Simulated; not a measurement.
# CaZnF4 at 2 levels of theory: results, times and hardware

The system is a crystal of composition CaZnF4. A relaxation of cell and atoms at the r²SCAN+rVV10 level (6 atoms, 8×8×6 k mesh) finished in 3.5 min, on 2 threads of an Arm Neoverse V1. Every run below took under five minutes.

Starting cell: 6 atoms, space group C2/m, edges of 5.635, 5.635 and 5.773 Å, angles of 122.2°, 122.2° and 34.8°, 14.46 Å³ per atom. Relaxation of cell and atoms, run with an electronic-structure code. Further output: fields on a grid. Settings: plane waves to 500 eV with PAW; an 8×8×6 k mesh; no spin polarisation. r²SCAN+rVV10 took 3.5 min on 2 threads of an Arm Neoverse V1. Result: relaxed volume 12.90 Å³/atom, gap 5.22 eV.

Starting cell: 6 atoms, space group C2/m, edges of 5.676, 5.676 and 5.260 Å, angles of 117.5°, 117.5° and 30.7°, 12.68 Å³ per atom. Relaxation of cell and atoms, run with an electronic-structure code. Settings: plane waves to 420 eV with PAW; an 8×8×4 k mesh; no spin polarisation. PBEsol took 94 s on 2 threads of an Arm Neoverse V1. Result: relaxed volume 14.46 Å³/atom, gap 4.71 eV.

The r²SCAN+rVV10 run was launched with `dft run input.yaml --threads 2 --pin off --max-ram 2211MiB --backend cpu --events-out ev --progress --plain --runs-dir out`.

Each time is the wall time of a single run on a host shared with other jobs, which makes it rough. The program was a development build of December 2026, and later builds may differ in speed. Gaps are read on the k mesh, which can miss the band edges. Results belong to these settings; their convergence is not shown here.
